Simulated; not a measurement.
# How long does CCSD(T) take for C4H2F2Ti?

C4H2F2Ti has 9 atoms, and is taken here as neutral and with spin multiplicity 1. A run at the CCSD(T)/def2-SVP level (125 basis functions) took 30 s, on 2 threads of an Intel Xeon Platinum 8488C (Sapphire Rapids).

Neighbour distances: Ti–F 1.75 Å, Ti–C 2.11 to 2.12 Å, C–C 1.30 to 1.33 Å, C–H 1.09 Å. Single points, run with an electronic-structure code. Each run used 2 threads of an Intel Xeon Platinum 8488C (Sapphire Rapids).

| Method | Basis | Energy (hartree) | Correlation energy (hartree) | HOMO–LUMO gap (eV) | Dipole (D) | Wall time | Notes |
| --- | --- | --- | --- | --- | --- | --- | --- |
| PBE0 | def2-SVPD (176 functions) | −1201.91599 | – | 5.36 | 2.30 | 7.8 s | also forces |
| MP2 | def2-TZVPP (278 functions) | −1201.66527 | −1.56745 | – | – | 12 s | 11 frozen orbitals |
| CCSD(T) | def2-SVP (125 functions) | −1200.81816 | −1.27202 | – | – | 30 s | 11 frozen orbitals |

No ratio to PBE0/def2-SVPD is drawn for MP2/def2-TZVPP or CCSD(T)/def2-SVP, since the runs differ in settings.

Another geometry was used too. Neighbour distances: Ti–F 1.72 Å, Ti–C 2.12 to 2.17 Å, C–C 1.29 to 1.35 Å, C–H 1.08 Å. Single point, run with an electronic-structure code. Settings: def2-SVP (125 functions); no search from other starts. r²SCAN-D4 took 3.3 s on 2 threads of an Intel Xeon Platinum 8488C (Sapphire Rapids). Result: energy −1202.28129 hartree, HOMO–LUMO gap 3.73 eV.

The CCSD(T)/def2-SVP run was launched with `dft run input.yaml --threads 2 --pin off --max-ram 5220MiB --events-out events.jsonl --progress --plain --runs-dir runs`.

Times are wall-clock times, each measured once on a host shared with other jobs, which makes it rough. The times of the program are those of a development build of December 2026. Unless noted, its times include a search for a lower state from other starts. The results hold for the settings shown, and need not be converged.
